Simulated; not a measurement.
# What PBE and RPA@PBE cost for Na4Br4

Na4Br4 has 8 atoms, and is taken here as neutral and with spin multiplicity 1. A run at the RPA@PBE/def2-TZVP level (320 basis functions) finished in 16 s, on 4 threads of an Intel Xeon Platinum 8259CL (Cascade Lake), building on an earlier run. Every run below took under a minute.

Neighbour distances: Na–Br 2.66 to 2.67 Å. Single points, computed with an electronic-structure code. Settings: def2-TZVP (320 functions); no search from other starts; started from an earlier run. Each one ran with 4 threads of an Intel Xeon Platinum 8259CL (Cascade Lake).

| Method | Energy (hartree) | Correlation energy (hartree) | HOMO–LUMO gap (eV) | Wall time | Notes |
| --- | --- | --- | --- | --- | --- |
| BLYP-D4 | −10946.37544 | – | 4.37 | 6.5 s |  |
| PBE-D4 | −10944.24927 | – | 4.50 | 8.0 s | also forces |
| B97M-V | −10944.25882 | – | 4.92 | 29 s |  |
| r²SCAN-D4 | −10946.09703 | – | 5.35 | 12 s |  |
| PBE0-D4 | −10944.67681 | – | 6.32 | 15 s |  |
| B2PLYP | −10944.46755 | – | – | 24 s | 40 frozen orbitals |
| MP2 | −10939.37873 | −1.79198 | – | 17 s | 40 frozen orbitals |
| RPA@PBE | −10940.16247 | −2.64608 | – | 16 s | 40 frozen orbitals |

No ratio to PBE-D4 is drawn for the higher levels, since the runs differ in settings.

The RPA@PBE run was launched with `dft run in.yaml --threads 4 --pin off --events-out ev --progress --plain --max-ram 4787MiB`.

Times are wall-clock times, each measured once on a shared host, where other jobs can slow it. The program was a development build of December 2026, and later builds may differ in speed. The results hold for the settings shown, and need not be converged.
